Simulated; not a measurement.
# C5H6N2Si at 3 levels of theory: results, times and hardware

C5H6N2Si (SMILES C#Cc1cnc([SiH3])[nH]1) has 14 atoms, and is taken here as neutral and with spin multiplicity 1. A run at the CCSD(T)/def2-SVP level (146 basis functions) needed 98 s, on 2 threads of an Intel Xeon at 2.5 GHz (Skylake/Cascade Lake).

Neighbour distances include: Si–C 1.87 Å, C–N 1.33 to 1.37 Å, C–C 1.21 to 1.41 Å, Si–H 1.49 to 1.50 Å. Single points, run with an electronic-structure code. Each one ran with 2 threads of an Intel Xeon at 2.5 GHz (Skylake/Cascade Lake).

| Method | Basis | Energy (hartree) | Correlation energy (hartree) | Wall time | Notes |
| --- | --- | --- | --- | --- | --- |
| MP2 | def2-TZVPP (343 functions) | −592.00572 | −1.29432 | 56 s | 12 frozen orbitals |
| CCSD(T) | def2-SVP (146 functions) | −591.42540 | −1.15355 | 98 s | 12 frozen orbitals |

No cost ratio is given, since the runs differ in settings.

Another geometry was used too. Neighbour distances include: Si–C 1.87 Å, C–N 1.32 to 1.37 Å, C–C 1.20 to 1.40 Å, Si–H 1.46 to 1.47 Å. Single point, computed with an electronic-structure code. Settings: def2-SVP (146 functions); no search from other starts. r²SCAN-D4 took 6.9 s on 2 threads of an Intel Xeon at 2.5 GHz (Skylake/Cascade Lake). Result: energy −592.54918 hartree, HOMO–LUMO gap 4.31 eV.

The CCSD(T)/def2-SVP run was launched with `dft run input.yaml --threads 2 --pin off --max-ram 5220MiB --events-out events.jsonl --progress --plain --runs-dir runs`.

Times are wall-clock times, each measured once on a shared host, where other jobs can slow it. The times of the program are those of a development build of December 2026. Unless noted, its times include a search for a lower state from other starts. The results hold for the settings shown, and need not be converged.
